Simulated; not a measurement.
What PBE and CCSD(T) cost for NaLi2

NaLi2 has 3 atoms, and is taken here as neutral and with spin multiplicity 4, which need not be its ground state. A run at the CCSD(T)/def2-TZVPP level (70 basis functions) finished in 1.3 s, on 4 threads of an Arm Neoverse V2, building on an earlier run. Every run below took under ten seconds.

Neighbour distances: Na–Li 3.65 Å. Single points, computed with an electronic-structure code. Settings: unrestricted; no search from other starts. Each run used 4 threads of an Arm Neoverse V2.

Method    Basis                      Energy (hartree)  Correlation energy (hartree)  Wall time  Notes
PBE       def2-TZVP (60 functions)   −177.09432        –                             0.50 s     started from an earlier run
r²SCAN    def2-TZVP (60 functions)   −177.21685        –                             1.2 s      started from an earlier run
HF        STO-3G (19 functions)      −174.49259        –                             0.10 s
B3LYP     def2-TZVP (60 functions)   −177.27815        –                             0.55 s     started from an earlier run
r²SCAN0   def2-TZVP (60 functions)   −177.20731        –                             1.2 s      started from an earlier run
r²SCANh   def2-TZVP (60 functions)   −177.21295        –                             1.2 s      started from an earlier run
PBE-QIDH  def2-TZVP (60 functions)   −177.08357        –                             0.80 s     1 frozen orbital; started from an earlier run
MP2       def2-TZVP (60 functions)   −176.94295        −0.23070                      0.20 s     1 frozen orbital; started from an earlier run
RPA@PBE   def2-TZVP (60 functions)   −177.12927        −0.42705                      0.65 s     1 frozen orbital; started from an earlier run
CCSD(T)   def2-TZVPP (70 functions)  −176.96754        −0.25385                      1.3 s      1 frozen orbital; started from an earlier run

No ratio to PBE/def2-TZVP is drawn for the higher levels, because of different settings or a start from an earlier run.

The CCSD(T)/def2-TZVPP run was launched with:
    dft run in.yaml --threads 4 --pin off --events-out ev --progress --plain --max-ram 3916MiB

Times are wall-clock times, each measured once on a shared host, where other jobs can slow it. The times of the program are those of a development build of December 2026. Results belong to these settings; their convergence is not shown here.
